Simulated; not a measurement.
# How long does CCSD(T) take for C4H4BrClO2?

C4H4BrClO2 (SMILES O=C(O)C(Cl)=CCBr) has 12 atoms, and is taken here as neutral and with spin multiplicity 1. A run at the CCSD(T)/def2-SVP level (154 basis functions) took 63 s, on 4 threads of an Arm Neoverse V1. Every run below took under five minutes.

Neighbour distances include: C–Br 1.96 Å, C–Cl 1.72 Å, C–O 1.20 to 1.34 Å, C–C 1.34 to 1.49 Å. Single points, run with an electronic-structure code. Hardware for each run: 4 threads of an Arm Neoverse V1.
- MP2 (def2-TZVPP, 332 functions; 20 frozen orbitals): 14 s; energy −3337.13973 hartree, correlation energy −1.56611 hartree
- CCSD(T) (def2-SVP, 154 functions; 20 frozen orbitals): 63 s; energy −3336.07972 hartree, correlation energy −1.33705 hartree

No ratio is drawn from the two times, since the runs differ in settings.

Another geometry was used too. Neighbour distances include: C–Br 1.97 Å, C–Cl 1.72 Å, C–O 1.20 to 1.34 Å, C–C 1.34 to 1.49 Å. Single point, computed with an electronic-structure code. Settings: def2-SVP (154 functions); no search from other starts. r²SCAN-D4 took 2.5 s on 4 threads of an Arm Neoverse V1. Result: energy −3338.75568 hartree.

The CCSD(T)/def2-SVP run was launched with `dft run input.yaml --threads 4 --pin off --max-ram 7830MiB --events-out events.jsonl --progress --plain --runs-dir runs`.

Each time is the wall time of a single run on a shared host, where other jobs can slow it. The times of the program are those of a development build of December 2026. Unless noted, its times include a search for a lower state from other starts. The results hold for the settings shown, and need not be converged.
